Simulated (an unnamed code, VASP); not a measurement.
# Sr2H3I: results and run times by method

The system is a crystal of composition Sr2H3I. A run at the HSE06 level (6 atoms, 6×6×2 k mesh) needed 37 s in the unnamed code, on 4 threads of an Arm Neoverse N1.

Cell: 6 atoms, space group P-3m1, edges of 4.236, 4.236 and 7.674 Å, angles of 90°, 90° and 120°, 19.88 Å³ per atom. Single points with forces and stress, run with the unnamed code. Settings: no spin polarisation.
- PBE (plane waves to 420 eV with PAW; 6×6×2 mesh): 1.6 s on 4 threads of an Arm Neoverse N1; gap 2.12 eV, pressure 0.3 GPa, largest force 0.010 eV/Å
- r²SCAN (plane waves to 500 eV with PAW; 6×6×4 mesh): 6.1 s on 2 threads of an Arm Neoverse V2; gap 2.65 eV, pressure 0.0 GPa, largest force 0.001 eV/Å
- HSE06 (plane waves to 420 eV with PAW; 6×6×2 mesh): 37 s on 4 threads of an Arm Neoverse N1; gap 3.00 eV, pressure −0.1 GPa, largest force 0.012 eV/Å
- PBE0 (plane waves to 420 eV with PAW; 6×6×2 mesh; also bands on a path): 41 s on 4 threads of an Arm Neoverse V2; gap 3.68 eV, pressure −0.1 GPa, largest force 0.012 eV/Å

With matching settings and hardware, HSE06 took about 22 times as long as PBE. No ratio to PBE is drawn for r²SCAN or PBE0, since the runs differ in hardware and settings. The gap is 0.88 eV wider with HSE06 than with PBE.

Starting cell: 6 atoms, space group P-3m1, edges of 4.175, 4.175 and 7.525 Å, angles of 90°, 90° and 120°, 18.93 Å³ per atom. Relaxation of cell and atoms, run with VASP 6.6.1. Settings: plane waves to 550 eV with PAW (H, I, Sr_sv); a 6×6×4 k mesh; no spin polarisation. r²SCAN+rVV10 result: relaxed volume 19.58 Å³/atom, gap 2.61 eV.

r²SCAN+rVV10 includes a first relaxation with PBE.

The HSE06 run was launched with `dft run input.yaml --threads 4 --pin off --max-ram 4608MiB --backend cpu --events-out ev --progress --plain --runs-dir out`.

Each time is the wall time of a single run on a host shared with other jobs, which makes it rough. The times of the unnamed code are those of a development build of December 2026. Gaps are read on the k mesh, which can miss the band edges. The results hold for the settings shown, and need not be converged.
